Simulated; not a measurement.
# How long does CCSD(T) take for C2CuNOS?

C2CuNOS has 6 atoms, and is taken here as neutral and with spin multiplicity 1. A run at the CCSD(T)/def2-TZVPP level (230 basis functions) took 2.6 min, on 4 threads of an Arm Neoverse V1, building on an earlier run. Every run below took under five minutes.

Neighbour distances include: Cu–N 1.79 Å, Cu–C 1.78 Å, C–S 1.60 Å, C–O 1.15 Å. Single points, computed with an electronic-structure code. Settings: no search from other starts. Each one ran with 4 threads of an Arm Neoverse V1.

| Method | Basis | Energy (hartree) | Correlation energy (hartree) | HOMO–LUMO gap (eV) | Wall time | Notes |
| --- | --- | --- | --- | --- | --- | --- |
| PBE-D4 | def2-TZVP (206 functions) | −2244.43326 | – | 1.98 | 2.0 s | started from an earlier run |
| r²SCAN-D4 | def2-TZVP (206 functions) | −2244.91778 | – | 2.26 | 4.6 s | started from an earlier run |
| HF | 6-31G (76 functions) | −2241.09878 | – | 8.78 | 0.45 s |  |
| LC-ωPBE | def2-TZVP (206 functions) | −2244.56474 | – | 8.20 | 2.7 s | started from an earlier run |
| PBE0-D4 | def2-TZVP (206 functions) | −2244.43237 | – | 3.57 | 3.4 s | started from an earlier run |
| r²SCANh-D4 | def2-TZVP (206 functions) | −2244.87131 | – | 2.85 | 5.5 s | started from an earlier run |
| MP2 | def2-TZVP (206 functions) | −2242.98490 | −1.35126 | – | 2.8 s | 18 frozen orbitals; started from an earlier run |
| RPA@PBE | def2-TZVP (206 functions) | −2243.42514 | −1.91309 | – | 4.6 s | 18 frozen orbitals; started from an earlier run |
| CCSD(T) | def2-TZVPP (230 functions) | −2243.05738 | −1.42238 | – | 2.6 min | 18 frozen orbitals; started from an earlier run |

No ratio to PBE-D4/def2-TZVP is drawn for the higher levels, because of different settings or a start from an earlier run.

The CCSD(T)/def2-TZVPP run was launched with `dft run in.yaml --threads 4 --pin off --events-out ev --progress --plain --max-ram 4787MiB`.

Each time is the wall time of a single run on a shared host, where other jobs can slow it. The times of the program are those of a development build of December 2026. The results hold for the settings shown, and need not be converged.
